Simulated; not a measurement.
# Ga2Te3: results and run times by method

Ga2Te3 has 5 atoms, and is taken here as neutral and with spin multiplicity 3, which need not be its ground state. A run at the MP2/def2-TZVP level (246 basis functions) finished in 15 s, on 4 threads of an AMD EPYC 7B13 (Zen 3), building on an earlier run.

Neighbour distances: Ga–Te 2.50 to 2.63 Å, Ga–Ga 2.98 Å. Single points, run with an electronic-structure code. Settings: def2-TZVP (246 functions); unrestricted; no search from other starts; core potential; started from an earlier run. Each one ran with 4 threads of an AMD EPYC 7B13 (Zen 3).
- PBE-D4: 7.0 s; energy −4653.37075 hartree
- r²SCAN-D4: 16 s; energy −4654.25542 hartree
- HF: 13 s; energy −4647.69644 hartree
- PBE0-D4: 17 s; energy −4653.49725 hartree
- r²SCAN0-D4: 25 s; energy −4654.12205 hartree
- MP2 (30 frozen orbitals): 15 s; energy −4649.46271 hartree, correlation energy −1.76627 hartree

No ratio to PBE-D4 is drawn for the higher levels, because of a start from an earlier run.

The MP2 run was launched with `dft run in.yaml --threads 4 --pin off --events-out ev --progress --plain --max-ram 4787MiB`.

Times are wall-clock times, each measured once on a shared host, where other jobs can slow it. The program was a development build of December 2026, and later builds may differ in speed. Results belong to these settings; their convergence is not shown here.
